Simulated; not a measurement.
# Timings for AlNH3: PBE, CCSDT(Q) and more

AlNH3 has 5 atoms, and is taken here with a charge of +1 and with spin multiplicity 3, which need not be its ground state. A run at the CCSDT(Q)/cc-pVTZ level (106 basis functions) finished in 15 s, on one NVIDIA H100 GPU and 2 threads of an AMD EPYC 7R13 (Zen 3).

Neighbour distances: Al–N 1.74 Å, Al–H 1.58 Å, N–H 1.00 Å. Single points, computed with an electronic-structure code.

| Method | Basis | Energy (hartree) | Correlation energy (hartree) | Wall time | Hardware | Notes |
| --- | --- | --- | --- | --- | --- | --- |
| PBE | cc-pVTZ (106 functions) | −298.38258 | – | 3.2 s | 1 × NVIDIA H100 + 2 threads, AMD EPYC 7R13 (Zen 3) | unrestricted |
| r²SCAN | cc-pVTZ (106 functions) | −298.53812 | – | 10 s | 1 × NVIDIA H100 + 2 threads, AMD EPYC 7R13 (Zen 3) | unrestricted; also forces |
| HF | cc-pVTZ (106 functions) | −297.80167 | – | 1.8 s | 1 thread, AMD EPYC 7R13 (Zen 3) | unrestricted |
| B3LYP | cc-pVTZ (106 functions) | −298.61896 | – | 3.9 s | 1 × NVIDIA H100 + 2 threads, AMD EPYC 7R13 (Zen 3) | unrestricted |
| r²SCANh | cc-pVTZ (106 functions) | −298.53237 | – | 3.8 s | 1 × NVIDIA H100 + 2 threads, AMD EPYC 7R13 (Zen 3) | unrestricted |
| ωB97M-V | cc-pVTZ (106 functions) | −298.54295 | – | 8.0 s | 1 × NVIDIA H100 + 2 threads, AMD EPYC 7R13 (Zen 3) | unrestricted; also forces |
| B2PLYP | cc-pVTZ (106 functions) | −298.42739 | – | 3.1 s | 1 × NVIDIA H100 + 2 threads, AMD EPYC 7R13 (Zen 3) | 6 frozen orbitals; unrestricted |
| MP2 | def2-mTZVP (50 functions) | −297.93299 | −0.14496 | 0.72 s | 1 thread, Arm Neoverse V1 | 6 frozen orbitals; unrestricted; also forces |
| RPA@PBE | cc-pVTZ (106 functions) | −298.20350 | −0.45443 | 5.0 s | 1 × NVIDIA H100 + 2 threads, AMD EPYC 7R13 (Zen 3) | 6 frozen orbitals; unrestricted |
| CCSD(T) | cc-pVTZ (106 functions) | −298.04436 | −0.24268 | 5.5 s | 1 × NVIDIA H100 + 2 threads, AMD EPYC 7R13 (Zen 3) | 6 frozen orbitals; unrestricted; also forces |
| CCSDT | 6-31G (28 functions) | −297.82985 | −0.12307 | 2.4 s | 1 thread, Arm Neoverse V1 | 6 frozen orbitals; restricted open-shell |
| CCSDT(Q) | cc-pVTZ (106 functions) | −298.04582 | −0.24414 | 15 s | 1 × NVIDIA H100 + 2 threads, AMD EPYC 7R13 (Zen 3) | 6 frozen orbitals; unrestricted |

No ratio to PBE/cc-pVTZ is drawn for the higher levels, because of different hardware or settings or searches for a lower state. CCSDT(Q)/cc-pVTZ lies 1.46 millihartree below CCSD(T)/cc-pVTZ. A busy host probably lengthened the run of B3LYP/cc-pVTZ.

The CCSDT(Q)/cc-pVTZ run was launched with `dft run in.yaml --threads 2 --pin off --events-out ev --progress --plain --max-ram 16896MiB --backend cuda --devices 0, --max-vram 18GiB`.

Times are wall-clock times, each measured once on a host shared with other jobs, which makes it rough. Other jobs may have used the GPU too. The program was a development build of December 2026, and later builds may differ in speed. Unless noted, its times include a search for a lower state from other starts. Results belong to these settings; their convergence is not shown here.
